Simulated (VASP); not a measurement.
# TlO2 at 2 levels of theory: results, times and hardware

The system is a crystal of composition TlO2. A run at the r²SCAN level (3 atoms, 11×11×11 k mesh) finished in 2.2 min in VASP, with 1 MPI rank on an AMD EPYC (Zen 5). Every run below took under five minutes.

Cell: 3 atoms, space group Fm-3m, edges of 3.836 Å, angles of 60°, 13.30 Å³ per atom. Single points, run with VASP 6.6.1. Settings: plane waves to 520 eV with PAW (O, Tl_d); no spin polarisation. Hardware for each run: 1 MPI rank on an AMD EPYC (Zen 5).

| Method | k mesh | Gap (eV) | Pressure (GPa) | Wall time |
| --- | --- | --- | --- | --- |
| PBE | 17×17×17 | none | 2.4 | 80 s |
| r²SCAN | 11×11×11 | none | −2.7 | 2.2 min |

No cost ratio is given, since the runs differ in settings. The time of r²SCAN includes a first step with PBE, which took 27 s.

Each step of the r²SCAN run was launched with `mpirun -np 1 vasp_std > vasp.out`.

Times are wall-clock times, each measured once on a host shared with other jobs, which makes it rough. Results belong to these settings; their convergence is not shown here.
